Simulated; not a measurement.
The cost of calculations on ScN2H5O

ScN2H5O has 9 atoms, and is taken here as neutral and with spin multiplicity 1. A run at the CCSD(T)/def2-SVP level (98 basis functions) needed 7.8 s, on 2 threads of an Arm Neoverse V2.

Neighbour distances include: Sc–O 1.83 Å, Sc–N 2.29 to 2.91 Å, N–N 1.22 Å, Sc–H 1.84 to 1.92 Å. Single points, run with an electronic-structure code. Hardware for each run: 2 threads of an Arm Neoverse V2.

Method   Basis                       Energy (hartree)  Correlation energy (hartree)  Wall time  Notes
MP2      def2-TZVPP (227 functions)  −947.45965        −0.95909                      4.5 s      8 frozen orbitals
CCSD(T)  def2-SVP (98 functions)     −946.98406        −0.81542                      7.8 s      8 frozen orbitals

No ratio is drawn from the two times, since the runs differ in settings.

The CCSD(T)/def2-SVP run was launched with:
    dft run input.yaml --threads 2 --pin off --max-ram 5220MiB --events-out events.jsonl --progress --plain --runs-dir runs

Times are wall-clock times, each measured once on a host shared with other jobs, which makes it rough. The program was a development build of December 2026, and later builds may differ in speed. Unless noted, its times include a search for a lower state from other starts. The results hold for the settings shown, and need not be converged.
